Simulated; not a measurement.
# How long does r²SCAN take for Si3H5Br?

Si3H5Br has 9 atoms, and is taken here as neutral and with spin multiplicity 1. A run at the r²SCAN-D4/def2-SVP level (111 basis functions) took 1.9 s, on 2 threads of an Arm Neoverse V2. Every run below took under ten seconds.

Neighbour distances: Si–Br 2.29 Å, Si–Si 2.29 Å, Si–H 1.47 to 1.54 Å. No bond of normal length joins SiHBr and Si2H4, which come within 2.47 Å. Single points, run with an electronic-structure code. Each run used 2 threads of an Arm Neoverse V2.

| Method | Basis | Energy (hartree) | Wall time | Notes |
| --- | --- | --- | --- | --- |
| r²SCAN-D4 | def2-SVP (111 functions) | −3444.87872 | 1.9 s | no search from other starts |
| HF | STO-3G (50 functions) | −3404.29484 | 0.20 s |  |

No ratio is drawn from the two times, since the runs differ in settings.

The r²SCAN-D4/def2-SVP run was launched with `dft run input.yaml --threads 2 --pin off --max-ram 4350MiB --events-out events.jsonl --progress --plain --runs-dir runs`.

Each time is the wall time of a single run on a host shared with other jobs, which makes it rough. The program was a development build of December 2026, and later builds may differ in speed. Unless noted, its times include a search for a lower state from other starts. The results hold for the settings shown, and need not be converged.
